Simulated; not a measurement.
# C5H7BO at 3 levels of theory: results, times and hardware

C5H7BO (SMILES BC1=C(O)CC=C1) has 14 atoms, and is taken here as neutral and with spin multiplicity 1. A run at the CCSD(T)/def2-SVP level (133 basis functions) finished in 18 s, on 2 threads of an Intel Xeon 6975P-C (Granite Rapids). Every run below took under a minute.

Neighbour distances include: C–O 1.33 Å, C–C 1.35 to 1.51 Å, B–C 1.52 Å, O–H 0.97 Å. Single points, computed with an electronic-structure code. Hardware for each run: 2 threads of an Intel Xeon 6975P-C (Granite Rapids).
- MP2 (def2-TZVPP, 315 functions; 7 frozen orbitals): 10 s; energy −294.15493 hartree, correlation energy −1.13003 hartree
- CCSD(T) (def2-SVP, 133 functions; 7 frozen orbitals): 18 s; energy −293.70766 hartree, correlation energy −1.01247 hartree

No cost ratio is given, since the runs differ in settings.

Another geometry was used too. Neighbour distances include: C–O 1.34 Å, C–C 1.34 to 1.50 Å, B–C 1.53 Å, O–H 0.97 Å. Single point, run with an electronic-structure code. Settings: def2-SVP (133 functions); no search from other starts. r²SCAN-D4 took 1.6 s on 2 threads of an Intel Xeon 6975P-C (Granite Rapids). Result: energy −294.37561 hartree, HOMO–LUMO gap 3.09 eV.

The CCSD(T)/def2-SVP run was launched with `dft run input.yaml --threads 2 --pin off --max-ram 5220MiB --events-out events.jsonl --progress --plain --runs-dir runs`.

Each time is the wall time of a single run on a host shared with other jobs, which makes it rough. The program was a development build of December 2026, and later builds may differ in speed. Unless noted, its times include a search for a lower state from other starts. Results belong to these settings; their convergence is not shown here.
